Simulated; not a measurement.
# C5H4N2S: results and run times by method

C5H4N2S (SMILES Cc1ncc(C#N)s1) has 12 atoms, and is taken here as neutral and with spin multiplicity 1. A run at the CCSD(T)/def2-SVP level (136 basis functions) needed 34 s, on 2 threads of an Arm Neoverse V2. Every run below took under a minute.

Neighbour distances: C–S 1.74 to 1.75 Å, C–N 1.17 to 1.36 Å, C–C 1.39 to 1.49 Å, C–H 1.09 to 1.10 Å. Single points, run with an electronic-structure code. Each one ran with 2 threads of an Arm Neoverse V2.

| Method | Basis | Energy (hartree) | Correlation energy (hartree) | Wall time | Notes |
| --- | --- | --- | --- | --- | --- |
| MP2 | def2-TZVPP (315 functions) | −699.54380 | −1.34668 | 12 s | 12 frozen orbitals |
| CCSD(T) | def2-SVP (136 functions) | −698.90246 | −1.18637 | 34 s | 12 frozen orbitals |

No ratio is drawn from the two times, since the runs differ in settings.

Another geometry was used too. Neighbour distances: C–S 1.74 to 1.76 Å, C–N 1.15 to 1.34 Å, C–C 1.37 to 1.48 Å, C–H 1.07 to 1.09 Å. Single point, run with an electronic-structure code. Settings: def2-SVP (136 functions); no search from other starts. r²SCAN-D4 took 2.6 s on 2 threads of an Arm Neoverse V2. Result: energy −700.06920 hartree, HOMO–LUMO gap 4.09 eV.

The CCSD(T)/def2-SVP run was launched with `dft run input.yaml --threads 2 --pin off --max-ram 5220MiB --events-out events.jsonl --progress --plain --runs-dir runs`.

Each time is the wall time of a single run on a host shared with other jobs, which makes it rough. The program was a development build of December 2026, and later builds may differ in speed. Unless noted, its times include a search for a lower state from other starts. The results hold for the settings shown, and need not be converged.
